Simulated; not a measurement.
# LiSiNH3: results and run times by method

LiSiNH3 has 6 atoms, and is taken here as neutral and with spin multiplicity 2. A run at the CCSD(T)/def2-TZVPP level (134 basis functions) took 11 s, on 2 threads of an Intel Xeon 6975P-C (Granite Rapids). Every run below took under a minute.

Neighbour distances include: Si–N 1.66 Å, Li–Si 2.50 Å, Li–N 1.81 Å, N–H 1.01 Å. No bond of normal length joins LiSiNH and H2, which come within 1.99 Å. Single points, computed with an electronic-structure code. Settings: def2-TZVPP (134 functions); unrestricted. Each run used 2 threads of an Intel Xeon 6975P-C (Granite Rapids).

| Method | Energy (hartree) | Correlation energy (hartree) | Wall time | Notes |
| --- | --- | --- | --- | --- |
| PBE-D4 | −353.32967 | – | 1.0 s |  |
| r²SCAN-D4 | −353.50196 | – | 1.9 s |  |
| B3LYP-D4 | −353.60660 | – | 1.3 s |  |
| PBE0-D4 | −353.35774 | – | 1.4 s |  |
| ωB97M-V | −353.50865 | – | 4.0 s |  |
| CCSD(T) | −352.99369 | −0.41819 | 11 s | 6 frozen orbitals |

No ratio to PBE-D4 is drawn for the higher levels, because of different settings or searches for a lower state.

The CCSD(T) run was launched with `dft run in.yaml --threads 2 --pin off --events-out ev --progress --plain --max-ram 4352MiB`.

Times are wall-clock times, each measured once on a host shared with other jobs, which makes it rough. The times of the program are those of a development build of December 2026. Unless noted, its times include a search for a lower state from other starts. The results hold for the settings shown, and need not be converged.
